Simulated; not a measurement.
# How long does MP2 take for C11H11ORu?

C11H11ORu has 24 atoms, and is taken here with a charge of +1 and with spin multiplicity 3, which need not be its ground state. A run at the MP2/def2-SVP level (254 basis functions) took 20 s, on 4 threads of an Intel Xeon Platinum 8488C (Sapphire Rapids), building on an earlier run. Every run below took under five minutes.

Neighbour distances include: Ru–C 2.24 to 2.45 Å, C–O 1.33 Å, C–C 1.42 to 1.44 Å, O–H 0.98 Å. Single points, computed with an electronic-structure code. Settings: unrestricted; no search from other starts. Each one ran with 4 threads of an Intel Xeon Platinum 8488C (Sapphire Rapids).

| Method | Basis | Energy (hartree) | Correlation energy (hartree) | Wall time | Notes |
| --- | --- | --- | --- | --- | --- |
| LDA | def2-TZVP (478 functions) | −591.29282 | – | 9.5 s | core potential; started from an earlier run |
| PBE-D4 | def2-TZVP (478 functions) | −595.30997 | – | 17 s | core potential; started from an earlier run |
| B97M-V | def2-TZVP (478 functions) | −595.87692 | – | 55 s | core potential; started from an earlier run |
| r²SCAN-D4 | def2-TZVP (478 functions) | −595.65092 | – | 32 s | core potential; started from an earlier run |
| HF | STO-3G (98 functions) | −4889.28830 | – | 4.5 s |  |
| PBE0-D4 | def2-TZVP (478 functions) | −595.29915 | – | 64 s | core potential; started from an earlier run |
| MP2 | def2-SVP (254 functions) | −593.35451 | −2.06431 | 20 s | 12 frozen orbitals; core potential; started from an earlier run |

No ratio to PBE-D4/def2-TZVP is drawn for the higher levels, because of different settings or a start from an earlier run. ⟨S²⟩ of the unrestricted determinant reaches 2.66, against 2.00 for a pure spin state.

The MP2/def2-SVP run was launched with `dft run in.yaml --threads 4 --pin off --events-out ev --progress --plain --max-ram 9574MiB`.

Each time is the wall time of a single run on a shared host, where other jobs can slow it. The program was a development build of December 2026, and later builds may differ in speed. The results hold for the settings shown, and need not be converged.
